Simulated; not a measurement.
# Timings for C2H3MgO: PBE, CCSD(T) and more

C2H3MgO has 7 atoms, and is taken here with a charge of −1 and with spin multiplicity 1. A run at the CCSD(T)/def2-TZVPPD level (200 basis functions) took 1.9 min, on 2 threads of an Arm Neoverse V1. Every run below took under five minutes.

Neighbour distances include: Mg–O 1.89 Å, Mg–C 2.14 Å, C–C 1.22 Å, Mg–H 1.78 Å. Single points, computed with an electronic-structure code. Settings: def2-TZVPPD (200 functions). Each one ran with 2 threads of an Arm Neoverse V1.

| Method | Energy (hartree) | Correlation energy (hartree) | HOMO–LUMO gap (eV) | Wall time | Notes |
| --- | --- | --- | --- | --- | --- |
| PBE-D4 | −353.09526 | – | – | 2.6 s |  |
| r²SCAN-D4 | −353.29070 | – | – | 5.5 s |  |
| B3LYP-D4 | −353.44308 | – | – | 3.7 s |  |
| PBE0-D4 | −353.11474 | – | 5.87 | 3.7 s |  |
| ωB97M-V | −353.33868 | – | – | 13 s |  |
| CCSD(T) | −352.85397 | −0.83183 | – | 1.9 min | 4 frozen orbitals |

With matching settings and hardware, r²SCAN-D4 took about 2.2 times as long as PBE-D4, ωB97M-V about 5.1 times and CCSD(T) about 45 times.

The CCSD(T) run was launched with `dft run in.yaml --threads 2 --pin off --events-out ev --progress --plain --max-ram 4352MiB`.

Times are wall-clock times, each measured once on a shared host, where other jobs can slow it. The program was a development build of December 2026, and later builds may differ in speed. Unless noted, its times include a search for a lower state from other starts. The results hold for the settings shown, and need not be converged.
